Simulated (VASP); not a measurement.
# How long does HSE06 take for Ba8Zr6Ti2O24?

The system is a supercell of composition Ba8Zr6Ti2O24. A run at the HSE06 level (40 atoms, 1×1×1 shifted k mesh) took 52 min in VASP, on one NVIDIA H100 GPU and 1 MPI rank on an AMD EPYC 7R13 (Zen 3).

Cell: 40 atoms, edges of 8.362 Å, angles of 90°, 14.62 Å³ per atom. Single points with forces and stress, computed with VASP 6.6.1. Settings: plane waves to 520 eV with PAW (Ba_sv, O, Ti_sv, Zr_sv); a 1×1×1 shifted k mesh; no spin polarisation; symmetry off.
- PBEsol: 44 min with 1 MPI rank on an Intel Xeon Platinum 8259CL (Cascade Lake); gap 3.08 eV, pressure −3.8 GPa, largest force 0.159 eV/Å
- HSE06 (PRECFOCK = Fast; also fields on a grid): 52 min on one NVIDIA H100 GPU and 1 MPI rank on an AMD EPYC 7R13 (Zen 3); gap 4.65 eV, pressure −2.8 GPa, largest force 0.179 eV/Å

No ratio is drawn from the two times, since the runs differ in hardware and settings. The gap is 1.57 eV wider with HSE06 than with PBEsol. The time of HSE06 includes a first step with PBE, which took 83 s.

Each step of the HSE06 run was launched with `mpirun -np 1 vasp_std > vasp.out`.

Times are wall-clock times, each measured once on a host shared with other jobs, which makes it rough. Other jobs may have used the GPU too. Gaps lie between the cell's highest filled and lowest empty level on the k mesh. The 1×1×1 mesh is coarse, and a denser one would cost more. Results belong to these settings; their convergence is not shown here.
